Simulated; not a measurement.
# The cost of calculations on C4H6N2S

C4H6N2S (SMILES CSc1ccn[nH]1) has 13 atoms, and is taken here as neutral and with spin multiplicity 1. A run at the r²SCAN-D4/def2-SVP level (132 basis functions) took 1.7 s, on 4 threads of an Arm Neoverse V1. Every run below took under ten seconds.

Neighbour distances include: C–S 1.75 to 1.81 Å, N–N 1.33 Å, C–N 1.32 to 1.35 Å, C–C 1.38 to 1.40 Å. Single points, computed with an electronic-structure code. Hardware for each run: 4 threads of an Arm Neoverse V1.
- r²SCAN-D4 (def2-SVP, 132 functions; no search from other starts): 1.7 s; energy −663.20894 hartree
- HF (STO-3G, 45 functions): 0.16 s; energy −653.73844 hartree

No ratio is drawn from the two times, since the runs differ in settings.

The r²SCAN-D4/def2-SVP run was launched with `dft run input.yaml --threads 4 --pin off --max-ram 7830MiB --events-out events.jsonl --progress --plain --runs-dir runs`.

Times are wall-clock times, each measured once on a shared host, where other jobs can slow it. The times of the program are those of a development build of December 2026. Unless noted, its times include a search for a lower state from other starts. The results hold for the settings shown, and need not be converged.
